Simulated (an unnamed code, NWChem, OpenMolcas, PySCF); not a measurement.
# CH2FNOSn: results and run times by method

CH2FNOSn (SMILES O=C=[N][SnH2][F]) has 7 atoms, and is taken here as neutral and with spin multiplicity 1. A run at the CCSD(T)/def2-SVP level (92 basis functions) finished in 52 s in the unnamed code, on 1 thread of an Arm Neoverse V2.

Neighbour distances include: Sn–F 1.91 Å, Sn–N 2.00 Å, C–O 1.16 Å, C–N 1.20 Å. Single points, computed with the unnamed code. Settings: def2-SVP (92 functions); core potential. Each one ran with 1 thread of an Arm Neoverse V2.

| Method | Energy (hartree) | Correlation energy (hartree) | HOMO–LUMO gap (eV) | Wall time | Notes |
| --- | --- | --- | --- | --- | --- |
| PBE | −482.96475 | – | 5.35 | 7.8 s |  |
| revPBE | −483.21294 | – | 5.38 | 7.8 s |  |
| r²SCAN | −483.19688 | – | 6.01 | 15 s |  |
| HF | −480.95438 | – | 14.47 | 3.6 s |  |
| HSE06 | −482.95535 | – | 6.98 | 9.3 s |  |
| PBE0 | −482.96858 | – | 7.76 | 9.0 s |  |
| ωB97M-V | −483.11913 | – | 11.91 | 86 s |  |
| B2PLYP | −482.74612 | – | – | 14 s | 8 frozen orbitals |
| MP2 | −481.70923 | −0.75485 | – | 4.5 s | 8 frozen orbitals |
| RPA@PBE | −482.03427 | −1.14665 | – | 16 s | 8 frozen orbitals |
| CCSD(T) | −481.74861 | −0.79423 | – | 52 s | 8 frozen orbitals |

With matching settings and hardware, B2PLYP took about 1.8 times as long as PBE, MP2 about 0.58 times and RPA@PBE about 2.0 times. A ratio under one can come from fewer iterations or a quieter host. No ratio to PBE is drawn for CCSD(T), since the runs differ in settings. MP2 gives 95 % of the correlation energy of CCSD(T).

The geometry is the same as above. Single points, run with OpenMolcas 26.06. Settings: def2-SVP (92 functions); core potential. Each run used 1 thread of an Arm Neoverse V1.

| Method | Energy (hartree) | Correlation energy (hartree) | HOMO–LUMO gap (eV) | Dipole (D) | Notes |
| --- | --- | --- | --- | --- | --- |
| PBE | −482.96475 | – | 5.35 | 3.46 | also forces |
| r²SCAN | −483.19683 | – | 6.01 | 3.70 | also forces |
| HF | −480.95438 | – | 14.47 | 4.28 | also forces |
| B3LYP | −483.31522 | – | 7.16 | 3.71 | also forces |
| B2PLYP | −482.74612 | – | – | – | 8 frozen orbitals |
| MP2 | −481.70923 | −0.75485 | – | – | 8 frozen orbitals |

The geometry is the same as above. Single points, computed with PySCF 2.14.0. Settings: core potential. Each one ran with 1 thread of an Intel Xeon at 2.5 GHz (Skylake/Cascade Lake).

| Method | Basis | Energy (hartree) | Correlation energy (hartree) | HOMO–LUMO gap (eV) | Dipole (D) | Notes |
| --- | --- | --- | --- | --- | --- | --- |
| PBE | def2-TZVP (186 functions) | −483.30655 | – | 5.23 | 3.66 | also forces |
| TPSS | def2-SVP (92 functions) | −483.19488 | – | 5.57 | 3.46 | also forces |
| HF | def2-SVP (92 functions) | −480.95438 | – | 14.47 | 4.28 | also forces |
| PBE0 | def2-SVP (92 functions) | −482.96858 | – | 7.76 | 3.78 | also forces |
| CCSD(T) | def2-SVP (92 functions) | −481.74861 | −0.79423 | – | – | 8 frozen orbitals |

The geometry is the same as above. Single points, run with NWChem 7.3.0. Settings: def2-SVP (92 functions); core potential. Each run used 1 thread of an Intel Xeon at 2.3 GHz.

| Method | Energy (hartree) | Correlation energy (hartree) | HOMO–LUMO gap (eV) | Dipole (D) | Notes |
| --- | --- | --- | --- | --- | --- |
| PBE | −482.96475 | – | 5.35 | 3.46 | also forces |
| HF | −480.95438 | – | 14.47 | 4.28 | also forces |
| PBE0 | −482.96858 | – | 7.76 | 3.78 | also forces |
| MP2 | −481.70923 | −0.75485 | – | – | 8 frozen orbitals; also forces |
| CCSD(T) | −481.74860 | −0.79423 | – | – | 8 frozen orbitals |

At the same numerical settings on the same kind of machine, PBE0 took about as long as PBE. No ratio to PBE is drawn for MP2 or CCSD(T), since the runs differ in settings. MP2 gives 95 % of the correlation energy of CCSD(T).

The CCSD(T)/def2-SVP (unnamed code) run was launched with `dft run job.yaml --threads 1 --pin off --max-ram 3480MiB --events-out events.jsonl --progress --plain --runs-dir runs`.

Times are wall-clock times, each measured once on a shared host, where other jobs can slow it. The times of the unnamed code are those of a development build of December 2026. Unless noted, its times include a search for a lower state from other starts. Results belong to these settings; their convergence is not shown here.
